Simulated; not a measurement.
# The cost of calculations on Si9PH15

Si9PH15 has 25 atoms, and is taken here as neutral and with spin multiplicity 1. A run at the CCSD(T)/def2-TZVPP level took 3.6 min, on one NVIDIA H100 GPU and 4 threads of an AMD EPYC 7R13 (Zen 3). Every run below took under five minutes.

Neighbour distances: Si–P 2.29 Å, Si–Si 2.33 to 2.38 Å, P–H 1.42 to 1.56 Å, Si–H 1.50 Å. The geometry comes from a search for a transition state. Single points, computed with an electronic-structure code. Settings: def2-TZVPP. Each run used one NVIDIA H100 GPU and 4 threads of an AMD EPYC 7R13 (Zen 3).

| Method | Energy (hartree) | Dipole (D) | Wall time | Notes |
| --- | --- | --- | --- | --- |
| LDA | −2944.15824 | 3.78 | 19 s | also forces |
| PBE-D4 | −2954.45011 | 3.84 | 12 s | also forces |
| B97M-V | −2955.17187 | 4.17 | 15 s | also forces |
| r²SCAN-D4 | −2955.66011 | 4.01 | 15 s | also forces |
| B3LYP-D4 | −2956.16412 | 4.14 | 14 s | also forces |
| PBE0-D4 | −2954.73167 | 4.21 | 12 s | also forces |
| ωB97M-V | −2955.64108 | 4.60 | 19 s | also forces |
| B2PLYP | −2954.65048 | – | 14 s |  |
| MP2 | −2951.17892 | – | 5.9 s |  |
| CCSD(T) | −2951.39978 | – | 3.6 min |  |

No ratio to PBE-D4 is drawn for the higher levels, because of different settings or a GPU on a shared host. A busy host probably lengthened the runs of LDA, r²SCAN-D4 and B3LYP-D4.

Times are wall-clock times, each measured once on a shared host, where other jobs can slow it. Other jobs may have used the GPU too. The program was a development build of December 2026, and later builds may differ in speed. Unless noted, its times include a search for a lower state from other starts. Results belong to these settings; their convergence is not shown here.
